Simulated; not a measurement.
# GeSi2NH7 at 2 levels of theory: results, times and hardware

GeSi2NH7 (SMILES [SiH3][N]([SiH3])[GeH]) has 11 atoms, and is taken here as neutral and with spin multiplicity 3, which need not be its ground state. A run at the PBE0/def2-TZVPD level (240 basis functions) finished in 16 s, on 2 threads of an Arm Neoverse V2.

Neighbour distances: Ge–N 1.86 Å, Si–N 1.76 to 1.77 Å, Ge–H 1.61 Å, Si–H 1.49 to 1.50 Å. Single point, run with an electronic-structure code. Settings: def2-TZVPD (240 functions); unrestricted. PBE0 took 16 s on 2 threads of an Arm Neoverse V2. Result: energy −2714.35393 hartree.

Another geometry was used too. Neighbour distances: Ge–N 1.84 Å, Si–N 1.74 to 1.75 Å, Ge–H 1.66 Å, Si–H 1.46 to 1.47 Å. Single point, computed with an electronic-structure code. Settings: def2-SVP (117 functions); unrestricted; no search from other starts. r²SCAN-D4 took 5.4 s on 2 threads of an Arm Neoverse V2. Result: energy −2714.30534 hartree.

The PBE0/def2-TZVPD run was launched with `dft run input.yaml --threads 2 --pin off --max-ram 5220MiB --events-out events.jsonl --progress --plain --runs-dir runs`.

Each time is the wall time of a single run on a shared host, where other jobs can slow it. The program was a development build of December 2026, and later builds may differ in speed. Unless noted, its times include a search for a lower state from other starts. The results hold for the settings shown, and need not be converged.
